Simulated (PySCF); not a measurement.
# The cost of calculations on Ge2H5OCl

Ge2H5OCl (SMILES [Cl][GeH2][O][GeH3]) has 9 atoms, and is taken here as neutral and with spin multiplicity 1. A run at the MP2/6-31G* level (106 basis functions) took 59 s in PySCF, on 1 thread of an Arm Neoverse V1. Every run below took under five minutes.

Neighbour distances: Ge–Cl 2.08 Å, Ge–O 1.73 to 1.74 Å, Ge–H 1.49 to 1.51 Å. Single points with forces, run with PySCF 2.14.0. Each one ran with 1 thread of an Arm Neoverse V1.

| Method | Basis | Energy (hartree) | Correlation energy (hartree) | HOMO–LUMO gap (eV) | Dipole (D) | Wall time | Notes |
| --- | --- | --- | --- | --- | --- | --- | --- |
| PBE | 6-31G (86 functions) | −4690.78736 | – | 5.75 | 1.87 | 53 s |  |
| HF | def2-SVP (121 functions) | −4687.35072 | – | 15.42 | 1.27 | 19 s |  |
| B3LYP | 6-31G* (106 functions) | −4691.99527 | – | 7.81 | 1.42 | 71 s |  |
| PBE0 | def2-SVP (121 functions) | −4691.01114 | – | 8.53 | 1.17 | 71 s |  |
| MP2 | 6-31G* (106 functions) | −4688.25846 | −0.79498 | – | – | 59 s | 24 frozen orbitals |

With matching settings and hardware, MP2/6-31G* took about 0.82 times as long as B3LYP/6-31G*. A ratio under one can come from fewer iterations or a quieter host.

The MP2/6-31G* run was launched with `OMP_NUM_THREADS=1 python job.py`.

Times are wall-clock times, each measured once on a shared host, where other jobs can slow it. Results belong to these settings; their convergence is not shown here.
